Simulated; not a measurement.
# How long does CCSD(T) take for C4H11NSe?

C4H11NSe (SMILES CCNCC[SeH]) has 17 atoms, and is taken here as neutral and with spin multiplicity 1. A run at the CCSD(T)/def2-SVP level (157 basis functions) took 62 s, on 4 threads of an Arm Neoverse V1. Every run below took under five minutes.

Neighbour distances include: C–Se 1.98 Å, C–N 1.45 Å, C–C 1.52 to 1.53 Å, Se–H 1.48 Å. Single points, computed with an electronic-structure code. Hardware for each run: 4 threads of an Arm Neoverse V1.

| Method | Basis | Energy (hartree) | Correlation energy (hartree) | Wall time | Notes |
| --- | --- | --- | --- | --- | --- |
| MP2 | def2-TZVPP (357 functions) | −2613.42916 | −1.19679 | 13 s | 14 frozen orbitals |
| CCSD(T) | def2-SVP (157 functions) | −2612.78886 | −1.08725 | 62 s | 14 frozen orbitals |

No ratio is drawn from the two times, since the runs differ in settings.

Another geometry was used too. Neighbour distances include: C–Se 1.97 Å, C–N 1.45 Å, C–C 1.52 Å, Se–H 1.44 Å. Single point, run with an electronic-structure code. Settings: def2-SVP (157 functions); no search from other starts. r²SCAN-D4 took 3.3 s on 4 threads of an Arm Neoverse V1. Result: energy −2614.75241 hartree.

The CCSD(T)/def2-SVP run was launched with `dft run input.yaml --threads 4 --pin off --max-ram 7830MiB --events-out events.jsonl --progress --plain --runs-dir runs`.

Each time is the wall time of a single run on a shared host, where other jobs can slow it. The program was a development build of December 2026, and later builds may differ in speed. Unless noted, its times include a search for a lower state from other starts. Results belong to these settings; their convergence is not shown here.
